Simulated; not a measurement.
# C2H6Fe at 9 levels of theory: results, times and hardware

C2H6Fe has 9 atoms, and is taken here as neutral and with spin multiplicity 3, which need not be its ground state. A run at the RPA@PBE/def2-TZVP level (143 basis functions) needed 21 s, on 2 threads of an Arm Neoverse V1, building on an earlier run.

Neighbour distances: Fe–C 2.01 Å, C–H 1.10 Å. Single points, computed with an electronic-structure code. Settings: unrestricted; no search from other starts. Hardware for each run: 2 threads of an Arm Neoverse V1.

| Method | Basis | Energy (hartree) | Correlation energy (hartree) | Wall time | Notes |
| --- | --- | --- | --- | --- | --- |
| PBE-D4 | def2-TZVP (143 functions) | −1343.13345 | – | 16 s | started from an earlier run |
| B97M-V | def2-TZVP (143 functions) | −1343.19786 | – | 43 s | started from an earlier run |
| r²SCAN-D4 | def2-TZVP (143 functions) | −1343.41608 | – | 40 s | started from an earlier run |
| HF | STO-3G (34 functions) | −1327.14332 | – | 0.50 s |  |
| BHLYP-D4 | def2-TZVP (143 functions) | −1343.39712 | – | 18 s | started from an earlier run |
| HSE06-D4 | def2-TZVP (143 functions) | −1343.14684 | – | 14 s | started from an earlier run |
| PBE0-D4 | def2-TZVP (143 functions) | −1343.15877 | – | 14 s | started from an earlier run |
| B2PLYP | def2-TZVP (143 functions) | −1343.18108 | – | 32 s | 7 frozen orbitals; started from an earlier run |
| RPA@PBE | def2-TZVP (143 functions) | −1342.80947 | −1.31569 | 21 s | 7 frozen orbitals; started from an earlier run |

No ratio to PBE-D4/def2-TZVP is drawn for the higher levels, because of a start from an earlier run. ⟨S²⟩ of the unrestricted determinant reaches 4.02, against 2.00 for a pure spin state.

The RPA@PBE/def2-TZVP run was launched with `dft run in.yaml --threads 2 --pin off --events-out ev --progress --plain --max-ram 4352MiB`.

Each time is the wall time of a single run on a shared host, where other jobs can slow it. The times of the program are those of a development build of December 2026. Results belong to these settings; their convergence is not shown here.
